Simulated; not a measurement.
What PBEsol and HSE06 cost for LiB31As32

The system is a supercell of composition LiB31As32 with a charge of −1 per cell. A run at the HSE06 level (64 atoms, 1×1×1 shifted k mesh) took 54 s, on one NVIDIA GB300 GPU and 8 threads of an Arm Neoverse V2. Every run below took under a minute.

Cell: 64 atoms, edges of 9.536 Å, angles of 90°, 13.55 Å³ per atom. Single point with forces, populations and analysis of states, computed with an electronic-structure code. Settings: plane waves to 420 eV with PAW; a 1×1×1 shifted k mesh; spin-polarised; symmetry off. HSE06 took 54 s on one NVIDIA GB300 GPU and 8 threads of an Arm Neoverse V2. Result: largest force 0.233 eV/Å.

At one k point in this cell, the results of HSE06 may be off.

Starting cell: 64 atoms, edges of 9.536 Å, angles of 90°, 13.55 Å³ per atom. Its atoms' positions may differ from those above. Relaxation of the atoms, run with an electronic-structure code. Further output: populations. Settings: plane waves to 420 eV with PAW; a 1×1×1 shifted k mesh; spin-polarised; symmetry off. PBEsol took 7.5 s on one NVIDIA GB300 GPU and 8 threads of an Arm Neoverse V2. Result: gap 0.11 eV, net moment 1.00 μB.

The HSE06 run was launched with:
    dft run in.yaml --threads 8 --pin off --max-ram 118750MiB --runs-dir r --events-out ev --progress --plain --backend cuda --devices 0,

Each time is the wall time of a single run on a shared host, where other jobs can slow it. Other jobs may have used the GPU too. The times of the program are those of a development build of December 2026. With spin, its times can include a search for a lower state. Gaps lie between the cell's highest filled and lowest empty level on the k mesh. The results hold for the settings shown, and need not be converged.
